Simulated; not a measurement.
Timings for CH2BLiMg: HF and r²SCAN

CH2BLiMg has 6 atoms, and is taken here as neutral and with spin multiplicity 1. A run at the r²SCAN-D4/def2-SVP level (65 basis functions) finished in 3.3 s, on 1 thread of an Intel Xeon at 2.5 GHz (Skylake/Cascade Lake). Every run below took under ten seconds.

Neighbour distances include: Mg–C 2.10 Å, Mg–B 2.30 Å, B–C 1.37 Å, Li–C 1.85 Å. Single points, computed with an electronic-structure code. Each one ran with 1 thread of an Intel Xeon at 2.5 GHz (Skylake/Cascade Lake).

Method     Basis                    Energy (hartree)  Wall time  Notes
r²SCAN-D4  def2-SVP (65 functions)  −271.49157        3.3 s      no search from other starts
HF         STO-3G (26 functions)    −267.29591        0.73 s

No cost ratio is given, since the runs differ in settings.

The r²SCAN-D4/def2-SVP run was launched with:
    dft run input.yaml --threads 1 --pin off --max-ram 2610MiB --events-out events.jsonl --progress --plain --runs-dir runs

Times are wall-clock times, each measured once on a host shared with other jobs, which makes it rough. The times of the program are those of a development build of December 2026. Unless noted, its times include a search for a lower state from other starts. The results hold for the settings shown, and need not be converged.
